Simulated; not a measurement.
# The cost of calculations on CHO2S

CHO2S (SMILES O=C=[S+]O) has 5 atoms, and is taken here with a charge of +1 and with spin multiplicity 1. A run at the CCSD(T)/def2-TZVPP level (149 basis functions) finished in 54 s, on 1 thread of an Intel Xeon at 2.5 GHz (Skylake/Cascade Lake). Every run below took under a minute.

Neighbour distances: S–O 1.64 Å, C–S 1.70 Å, C–O 1.13 Å, O–H 0.98 Å. Single points, run with an electronic-structure code. Each run used 1 thread of an Intel Xeon at 2.5 GHz (Skylake/Cascade Lake).

| Method | Basis | Energy (hartree) | Correlation energy (hartree) | HOMO–LUMO gap (eV) | Wall time | Notes |
| --- | --- | --- | --- | --- | --- | --- |
| PBE0 | def2-TZVPD (172 functions) | −586.73646 | – | 5.34 | 9.9 s | also forces |
| CCSD(T) | def2-TZVPP (149 functions) | −586.27379 | −0.81861 | – | 54 s | 8 frozen orbitals |

No ratio is drawn from the two times, since the runs differ in settings.

Another geometry was used too. Neighbour distances: S–O 1.60 Å, C–S 1.64 Å, C–O 1.13 Å, O–H 0.97 Å. Single point, run with an electronic-structure code. Settings: def2-SVP (65 functions); no search from other starts. r²SCAN-D4 took 2.5 s on 1 thread of an Intel Xeon at 2.5 GHz (Skylake/Cascade Lake). Result: energy −586.57508 hartree.

The CCSD(T)/def2-TZVPP run was launched with `dft run input.yaml --threads 1 --pin off --max-ram 2610MiB --events-out events.jsonl --progress --plain --runs-dir runs`.

Times are wall-clock times, each measured once on a shared host, where other jobs can slow it. The times of the program are those of a development build of December 2026. Unless noted, its times include a search for a lower state from other starts. The results hold for the settings shown, and need not be converged.
